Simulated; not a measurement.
# What PBE and CCSD(T) cost for C2H2SSi

C2H2SSi has 6 atoms, and is taken here as neutral and with spin multiplicity 1. A run at the CCSD(T)/def2-TZVPP level (174 basis functions) took 28 s, on 2 threads of an Arm Neoverse V1. Every run below took under a minute.

Neighbour distances include: Si–S 2.12 Å, C–S 1.78 Å, Si–C 1.84 Å, C–C 1.33 Å. Single points, computed with an electronic-structure code. Settings: def2-TZVPP (174 functions). Hardware for each run: 2 threads of an Arm Neoverse V1.

| Method | Energy (hartree) | Correlation energy (hartree) | HOMO–LUMO gap (eV) | Wall time | Notes |
| --- | --- | --- | --- | --- | --- |
| PBE-D4 | −764.69365 | – | – | 1.9 s |  |
| r²SCAN-D4 | −765.00041 | – | – | 3.7 s |  |
| B3LYP-D4 | −765.14754 | – | – | 2.7 s |  |
| PBE0-D4 | −764.75015 | – | 4.11 | 2.5 s |  |
| ωB97M-V | −765.03237 | – | – | 8.0 s |  |
| CCSD(T) | −764.00518 | −0.65005 | – | 28 s | 12 frozen orbitals |

At the same numerical settings on the same kind of machine, r²SCAN-D4 took about 2.0 times as long as PBE-D4, ωB97M-V about 4.3 times and CCSD(T) about 15 times.

The CCSD(T) run was launched with `dft run in.yaml --threads 2 --pin off --events-out ev --progress --plain --max-ram 4352MiB`.

Times are wall-clock times, each measured once on a host shared with other jobs, which makes it rough. The program was a development build of December 2026, and later builds may differ in speed. Unless noted, its times include a search for a lower state from other starts. The results hold for the settings shown, and need not be converged.
